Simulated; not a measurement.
# What PBE0 and CCSD(T) cost for HfN2H4Cl2

HfN2H4Cl2 (SMILES [NH2][Hf]([NH2])([Cl])[Cl]) has 9 atoms, and is taken here as neutral and with spin multiplicity 3, which need not be its ground state. A run at the CCSD(T)/def2-SVP level (116 basis functions) took 92 s, on 2 threads of an Arm Neoverse V2. Every run below took under five minutes.

Neighbour distances: Hf–Cl 2.38 Å, Hf–N 2.15 Å, N–H 1.02 Å. Single points, computed with an electronic-structure code. Settings: unrestricted; core potential. Each run used 2 threads of an Arm Neoverse V2.

| Method | Basis | Energy (hartree) | Correlation energy (hartree) | Wall time | Notes |
| --- | --- | --- | --- | --- | --- |
| MP2 | def2-TZVPP (258 functions) | −1079.03284 | −1.09951 | 76 s | 12 frozen orbitals |
| CCSD(T) | def2-SVP (116 functions) | −1078.34624 | −0.87553 | 92 s | 12 frozen orbitals |

No ratio is drawn from the two times, since the runs differ in settings.

Another geometry was used too. Neighbour distances: Hf–Cl 2.37 Å, Hf–N 2.01 Å, N–H 1.02 Å. Single point, run with an electronic-structure code. Settings: def2-TZVPD (245 functions); unrestricted; core potential. PBE0 took 69 s on 2 threads of an Arm Neoverse V2. Result: energy −1080.02861 hartree.

The CCSD(T)/def2-SVP run was launched with `dft run input.yaml --threads 2 --pin off --max-ram 5220MiB --events-out events.jsonl --progress --plain --runs-dir runs`.

Each time is the wall time of a single run on a host shared with other jobs, which makes it rough. The times of the program are those of a development build of December 2026. Unless noted, its times include a search for a lower state from other starts. The results hold for the settings shown, and need not be converged.
